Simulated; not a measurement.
# NaDyS2: results and run times by method

The system is a crystal of composition NaDyS2. A run at the r²SCAN level (4 atoms, 12×12×12 k mesh) needed 18 min, on 1 thread of an Arm Neoverse V1.

Cell: 4 atoms, space group R-3m, edges of 6.980 Å, angles of 33°, 22.46 Å³ per atom. Single points with forces and stress, computed with an electronic-structure code. Settings: spin-polarised.
- PBE (plane waves to 420 eV with PAW; 8×8×8 mesh): 53 s on 2 threads of an Intel Xeon at 2.7 GHz; no gap, pressure 1.1 GPa, net moment 5.00 μB
- r²SCAN (plane waves to 500 eV with PAW; 12×12×12 mesh; also populations and analysis of states): 18 min on 1 thread of an Arm Neoverse V1; gap 1.07 eV, pressure 0.3 GPa, net moment 5.00 μB

No cost ratio is given, since the runs differ in hardware and settings.

The r²SCAN run was launched with `dft run input.yaml --threads 1 --pin off --max-ram 3072MiB --backend cpu --events-out ev --progress --plain --runs-dir out`.

Times are wall-clock times, each measured once on a shared host, where other jobs can slow it. The times of the program are those of a development build of December 2026. With spin, its times can include a search for a lower state. Gaps are read on the k mesh, which can miss the band edges. Some runs may not have reached the lowest state. Results belong to these settings; their convergence is not shown here.
